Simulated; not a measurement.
The cost of calculations on Si3NH4F

Si3NH4F (SMILES F[SiH2]N=[Si]=[SiH2]) has 9 atoms, and is taken here as neutral and with spin multiplicity 1. A run at the r²SCAN-D4/def2-SVP level (102 basis functions) finished in 0.92 s, on 2 threads of an Intel Xeon 6975P-C (Granite Rapids). Every run below took under ten seconds.

Neighbour distances: Si–Si 2.24 Å, Si–F 1.62 Å, Si–N 1.61 to 1.71 Å, Si–H 1.46 to 1.50 Å. Single points, run with an electronic-structure code. Each run used 2 threads of an Intel Xeon 6975P-C (Granite Rapids).

Method     Basis                     Energy (hartree)  HOMO–LUMO gap (eV)  Wall time  Notes
r²SCAN-D4  def2-SVP (102 functions)  −1024.94138       2.72                0.92 s     no search from other starts
HF         STO-3G (41 functions)     −1010.81635       –                   0.14 s

No ratio is drawn from the two times, since the runs differ in settings.

The r²SCAN-D4/def2-SVP run was launched with:
    dft run input.yaml --threads 2 --pin off --max-ram 4350MiB --events-out events.jsonl --progress --plain --runs-dir runs

Each time is the wall time of a single run on a shared host, where other jobs can slow it. The times of the program are those of a development build of December 2026. Unless noted, its times include a search for a lower state from other starts. Results belong to these settings; their convergence is not shown here.
